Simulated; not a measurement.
# How long does PBE0 take for Ga9P9H24?

Ga9P9H24 has 42 atoms, and is taken here with a charge of −1 and with spin multiplicity 2. A run at the PBE0-D4/def2-TZVP level (909 basis functions) took 40 s, on one NVIDIA H100 GPU and 5 threads of an AMD EPYC 7R13 (Zen 3). Every run below took under a minute.

Neighbour distances: Ga–P 2.37 to 2.45 Å, Ga–H 1.56 Å, P–H 1.42 Å. Single points, run with an electronic-structure code. Settings: def2-TZVP (909 functions); unrestricted; no search from other starts; density fitting. Hardware for each run: one NVIDIA H100 GPU and 5 threads of an AMD EPYC 7R13 (Zen 3).
- PBE-D4 (started from an earlier run): 31 s; energy −20406.88003 hartree
- revPBE-D4 (started from an earlier run): 25 s; energy −20409.20045 hartree
- PBE0-D4: 40 s; energy −20407.52322 hartree

No ratio to PBE-D4 is drawn for PBE0-D4, since the runs differ in settings. The highest filled level lies above zero in at least one run, where the extra charge is then held only by the finite basis. A busy host probably lengthened the run of PBE-D4.

The PBE0-D4 run was launched with `dft run in.yaml --threads 5 --pin off --events-out ev --progress --plain --max-ram 66560MiB --backend cuda --devices 0, --max-vram 37GiB`.

Each time is the wall time of a single run on a host shared with other jobs, which makes it rough. Other jobs may have used the GPU too. The program was a development build of December 2026, and later builds may differ in speed. Results belong to these settings; their convergence is not shown here.
